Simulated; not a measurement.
# MgHf31O63 at 3 levels of theory: results, times and hardware

The system is a supercell of composition MgHf31O63 with a charge of −1 per cell. A run at the HSE06 level (95 atoms, 1×1×1 k mesh) took 79 s, on one NVIDIA H100 GPU and 4 threads of an AMD EPYC 7R13 (Zen 3), building on an earlier run.

Cell: 95 atoms, edges of 10.589, 11.438 and 10.203 Å, angles of 90°, 90° and 62.4°, 11.53 Å³ per atom. Single points with forces, computed with an electronic-structure code. Settings: spin-polarised; total moment held. Hardware for each run: one NVIDIA H100 GPU and 4 threads of an AMD EPYC 7R13 (Zen 3).

| Method | Basis | k mesh | Gap (eV) | Largest force (eV/Å) | Net moment (μB) | Wall time | Notes |
| --- | --- | --- | --- | --- | --- | --- | --- |
| PBE | PAW (an earlier set), 420 eV | 2×2×2 shifted | 1.06 | 0.046 | 1.00 | 39 s | started from an earlier run; also populations, field gradients and analysis of states |
| r²SCAN | PAW (an earlier set), 500 eV | 1×1×1 | 1.37 | 0.169 | 1.00 | 5.5 s |  |
| HSE06 | PAW (an earlier set), 420 eV | 1×1×1 | 1.93 | 0.238 | 1.00 | 79 s | started from an earlier run; also populations, field gradients and analysis of states |

No ratio to PBE is drawn for r²SCAN or HSE06, since the runs differ in settings.

Times are wall-clock times, each measured once on a shared host, where other jobs can slow it. Other jobs may have used the GPU too. The program was a development build of December 2026, and later builds may differ in speed. With spin, its times can include a search for a lower state. Gaps lie between the cell's highest filled and lowest empty level on the k mesh. Results belong to these settings; their convergence is not shown here.
